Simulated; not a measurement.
# The cost of calculations on FeSi2

The system is a periodic cell of composition FeSi2. A relaxation of cell and atoms at the r²SCAN level (24 atoms, 6×6×4 k mesh) needed 73 s, on 8 threads of an Intel Xeon 6975P-C (Granite Rapids).

Starting cell: 24 atoms, space group Cmce, edges of 6.282, 6.282 and 7.816 Å, angles of 90°, 90° and 76.4°, 12.49 Å³ per atom. Relaxations of cell and atoms, computed with an electronic-structure code. Settings: a 6×6×4 k mesh; no spin polarisation. Hardware for each run: 8 threads of an Intel Xeon 6975P-C (Granite Rapids).

| Method | Basis | Relaxed volume (Å³/atom) | Gap (eV) | Wall time |
| --- | --- | --- | --- | --- |
| PBE-D3(BJ) | PAW, 420 eV | 12.10 | 0.80 | 36 s |
| PBEsol | PAW, 420 eV | 12.17 | 0.75 | 38 s |
| r²SCAN | PAW, 500 eV | 12.22 | 0.95 | 73 s |

No ratio to PBE-D3(BJ) is drawn for r²SCAN, since the runs differ in settings.

The r²SCAN run was launched with `dft run input.yaml --threads 8 --pin off --max-ram 22528MiB --backend cpu --events-out ev --progress --plain --runs-dir out`.

Times are wall-clock times, each measured once on a shared host, where other jobs can slow it. The program was a development build of December 2026, and later builds may differ in speed. Gaps are read on the k mesh, which can miss the band edges. Results belong to these settings; their convergence is not shown here.
